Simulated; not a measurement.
# As2S3 at 6 levels of theory: results, times and hardware

As2S3 has 5 atoms, and is taken here as neutral and with spin multiplicity 1. A run at the CCSD(T)/def2-TZVP level (207 basis functions) needed 2.1 min, on 4 threads of an Arm Neoverse V1, building on an earlier run. Every run below took under five minutes.

Neighbour distances: As–As 2.57 Å, As–S 2.03 to 2.26 Å, S–S 2.11 Å. Single points, run with an electronic-structure code. Settings: def2-TZVP (207 functions); no search from other starts; started from an earlier run. Each run used 4 threads of an Arm Neoverse V1.

| Method | Energy (hartree) | Correlation energy (hartree) | HOMO–LUMO gap (eV) | Dipole (D) | Wall time | Notes |
| --- | --- | --- | --- | --- | --- | --- |
| PBE-D4 | −5665.27369 | – | 1.65 | 2.43 | 2.9 s | also forces |
| r²SCAN-D4 | −5666.32750 | – | 1.84 | – | 6.5 s |  |
| CAM-B3LYP-D4 | −5666.68139 | – | 5.37 | – | 6.0 s |  |
| PBE0-D4 | −5665.47233 | – | 3.26 | – | 5.5 s |  |
| r²SCANh-D4 | −5666.30504 | – | 2.44 | – | 9.0 s |  |
| CCSD(T) | −5662.15759 | −1.11603 | – | – | 2.1 min | 33 frozen orbitals |

No ratio to PBE-D4 is drawn for the higher levels, since the runs differ in settings.

The CCSD(T) run was launched with `dft run in.yaml --threads 4 --pin off --events-out ev --progress --plain --max-ram 4787MiB`.

Times are wall-clock times, each measured once on a shared host, where other jobs can slow it. The times of the program are those of a development build of December 2026. The results hold for the settings shown, and need not be converged.
